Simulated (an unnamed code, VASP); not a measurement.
# What r²SCAN cost for CaTlH3

The system is a crystal of composition CaTlH3. A relaxation of cell and atoms at the r²SCAN+rVV10 level (5 atoms, 6×6×6 k mesh) finished in 5.5 min in VASP, with 1 MPI rank on an AMD EPYC (Zen 5).

Starting cell: 5 atoms, space group Pm-3m, edges of 4.197 Å, angles of 90°, 14.79 Å³ per atom. Relaxation of cell and atoms, computed with VASP 6.6.1. Settings: plane waves to 550 eV with PAW (Ca_sv, H, Tl_d); a 6×6×6 k mesh; no spin polarisation. r²SCAN+rVV10 took 5.5 min with 1 MPI rank on an AMD EPYC (Zen 5). Result: relaxed volume 15.15 Å³/atom, no gap.

The time of r²SCAN+rVV10 includes a first relaxation with PBE, which took 47 s.

Starting cell: 10 atoms, space group P1, edges of 4.190, 8.366 and 4.244 Å, angles of 90.8°, 90.2° and 90.2°, 14.87 Å³ per atom. Relaxation of cell and atoms, computed with the unnamed code. Settings: plane waves to 420 eV with PAW; a 4×2×4 k mesh; no spin polarisation; PBEsol. Result: relaxed volume 14.75 Å³/atom, gap 0.47 eV.

Each step of the r²SCAN+rVV10 run was launched with `mpirun -np 1 vasp_std > vasp.out`.

Each time is the wall time of a single run on a host shared with other jobs, which makes it rough. The unnamed code was a development build of December 2026. Gaps are read on the k mesh, which can miss the band edges. The results hold for the settings shown, and need not be converged.
